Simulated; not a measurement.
# What PBEsol and r²SCAN cost for Ga47GeHO72

The system is a supercell of composition Ga47GeHO72 with a charge of +1 per cell. A run at the r²SCAN level (121 atoms, 1×1×1 shifted k mesh) finished in 11 s, on one NVIDIA GB200 GPU and 8 threads of an Arm Neoverse V2. Every run below took under a minute.

Cell: 121 atoms, edges of 12.277, 9.142 and 11.621 Å, angles of 90°, 103.7° and 90°, 10.47 Å³ per atom. Single point with forces, populations and analysis of states, computed with an electronic-structure code. Settings: plane waves to 500 eV with PAW; a 1×1×1 shifted k mesh; spin-polarised; symmetry off. r²SCAN took 11 s on one NVIDIA GB200 GPU and 8 threads of an Arm Neoverse V2. Result: gap 0.03 eV, largest force 0.726 eV/Å, net moment 0.67 μB.

The forces show that the atoms are well away from equilibrium.

Starting cell: 121 atoms, edges of 12.277, 9.142 and 11.621 Å, angles of 90°, 103.7° and 90°, 10.47 Å³ per atom. Its atoms' positions may differ from those above. Relaxation of the atoms, run with an electronic-structure code. Further output: populations. Settings: plane waves to 420 eV with PAW; a 1×1×1 shifted k mesh; spin-polarised; symmetry off. PBEsol took 29 s on one NVIDIA GB200 GPU and 8 threads of an Arm Neoverse V2. Result: no gap.

The r²SCAN run was launched with `dft run in.yaml --threads 8 --pin off --max-ram 118750MiB --runs-dir r --events-out ev --progress --plain --backend cuda --devices 0, --max-vram 170GiB`.

Each time is the wall time of a single run on a shared host, where other jobs can slow it. Other jobs may have used the GPU too. The times of the program are those of a development build of December 2026. With spin, its times can include a search for a lower state. Gaps lie between the cell's highest filled and lowest empty level on the k mesh. The 1×1×1 mesh is coarse, and a denser one would cost more. Some runs may not have reached the lowest state. The results hold for the settings shown, and need not be converged.
